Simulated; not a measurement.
# Li32AsF31: results and run times by method

The system is a supercell of composition Li32AsF31. A run at the HSE06 level (64 atoms, 1×1×1 shifted k mesh) needed 10 s, on one NVIDIA GB200 GPU and 8 threads of an Arm Neoverse V2. Every run below took under a minute.

Cell: 64 atoms, edges of 8.015 Å, angles of 90°, 8.05 Å³ per atom. Single point with forces, populations and analysis of states, computed with an electronic-structure code. Settings: plane waves to 420 eV with PAW; a 1×1×1 shifted k mesh; no spin polarisation; symmetry off. HSE06 took 10 s on one NVIDIA GB200 GPU and 8 threads of an Arm Neoverse V2. Result: gap 1.29 eV, largest force 0.091 eV/Å.

Starting cell: 64 atoms, edges of 8.015 Å, angles of 90°, 8.05 Å³ per atom. Its atoms' positions may differ from those above. Relaxation of the atoms, run with an electronic-structure code. Further output: populations. Settings: plane waves to 420 eV with PAW; a 1×1×1 shifted k mesh; no spin polarisation; symmetry off. PBEsol took 5.7 s on one NVIDIA GB200 GPU and 8 threads of an Arm Neoverse V2. Result: gap 0.01 eV.

The HSE06 run was launched with `dft run in.yaml --threads 8 --pin off --max-ram 118750MiB --runs-dir r --events-out ev --progress --plain --backend cuda --devices 0, --max-vram 170GiB`.

Times are wall-clock times, each measured once on a shared host, where other jobs can slow it. Other jobs may have used the GPU too. The program was a development build of December 2026, and later builds may differ in speed. Gaps lie between the cell's highest filled and lowest empty level on the k mesh. The 1×1×1 mesh is coarse, and a denser one would cost more. The results hold for the settings shown, and need not be converged.
